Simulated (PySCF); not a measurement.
# The cost of calculations on C8H12O3

C8H12O3 (SMILES COC1=COC=C(C(C)C)O1) has 23 atoms, and is taken here as neutral and with spin multiplicity 1. An NMR calculation at the PBE0/pcSseg-1 level (247 basis functions) took 31 s in PySCF, on 2 threads of an Intel Xeon Platinum 8488C (Sapphire Rapids). Every run below took under a minute.

Neighbour distances: C–O 1.33 to 1.42 Å, C–C 1.34 to 1.53 Å, C–H 1.09 to 1.10 Å. NMR calculations, run with PySCF 2.14.0 (with in-house routines). Settings: pcSseg-1 (247 functions); density fitting. Each one ran with 2 threads of an Intel Xeon Platinum 8488C (Sapphire Rapids).

| Method | Mean C shielding (ppm) | Mean H shielding (ppm) | HOMO–LUMO gap (eV) | Wall time | Notes |
| --- | --- | --- | --- | --- | --- |
| PBE0 | 100.5 | 28.87 | 5.37 | 31 s | also field gradients |
| mPW1PW91 | 99.6 | 28.93 | 5.39 | 29 s |  |

No ratio is drawn from the two times, since the runs differ in settings.

Times are wall-clock times, each measured once on a host shared with other jobs, which makes it rough. The results hold for the settings shown, and need not be converged.
